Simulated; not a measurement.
How long does CCSD(T) take for C2H6BiF?

C2H6BiF (SMILES [CH3][Bi]([CH3])[F]) has 10 atoms, and is taken here as neutral and with spin multiplicity 1. A run at the CCSD(T)/def2-TZVPP level (227 basis functions) finished in 36 s, on 4 threads of an Intel Xeon 6975P-C (Granite Rapids). Every run below took under a minute.

Neighbour distances: Bi–F 2.03 Å, C–Bi 2.24 Å, C–H 1.09 Å. Single points, computed with an electronic-structure code. Settings: core potential. Each one ran with 4 threads of an Intel Xeon 6975P-C (Granite Rapids).

Method      Basis                       Energy (hartree)  Correlation energy (hartree)  HOMO–LUMO gap (eV)  Dipole (D)  Wall time  Notes
LDA         def2-TZVPP (227 functions)  −392.71632        –                             4.18                –           0.65 s
revPBE-D4   def2-TZVPP (227 functions)  −394.44280        –                             4.30                –           0.90 s
B97M-V      def2-TZVPP (227 functions)  −394.36431        –                             4.58                –           3.3 s
r²SCAN-D4   def2-TZVPP (227 functions)  −394.41226        –                             4.77                3.24        2.0 s      also forces
HSE06-D4    def2-TZVPP (227 functions)  −394.19913        –                             5.36                –           1.5 s
PBE0-D4     def2-TZVPP (227 functions)  −394.20981        –                             6.12                –           1.4 s
r²SCAN0-D4  def2-TZVPP (227 functions)  −394.32887        –                             6.45                –           1.9 s
PBE-QIDH    def2-TZVPP (227 functions)  −393.95664        –                             –                   –           2.7 s      7 frozen orbitals
MP2         def2-QZVPP (433 functions)  −393.54703        −1.22767                      –                   –           9.5 s      7 frozen orbitals
RPA@PBE     def2-TZVPP (227 functions)  −393.81186        −1.56077                      –                   –           3.1 s      7 frozen orbitals
CCSD(T)     def2-TZVPP (227 functions)  −393.39583        −1.08844                      –                   –           36 s       7 frozen orbitals

With matching settings and hardware, PBE-QIDH/def2-TZVPP took about 0.82 times as long as B97M-V/def2-TZVPP, RPA@PBE/def2-TZVPP about as long and CCSD(T)/def2-TZVPP about 11 times. A ratio under one can come from fewer iterations or a quieter host. No ratio to B97M-V/def2-TZVPP is drawn for MP2/def2-QZVPP, since the runs differ in settings.

The CCSD(T)/def2-TZVPP run was launched with:
    dft run in.yaml --threads 4 --pin off --events-out ev --progress --plain --max-ram 10444MiB

Times are wall-clock times, each measured once on a host shared with other jobs, which makes it rough. The program was a development build of December 2026, and later builds may differ in speed. Unless noted, its times include a search for a lower state from other starts. The results hold for the settings shown, and need not be converged.
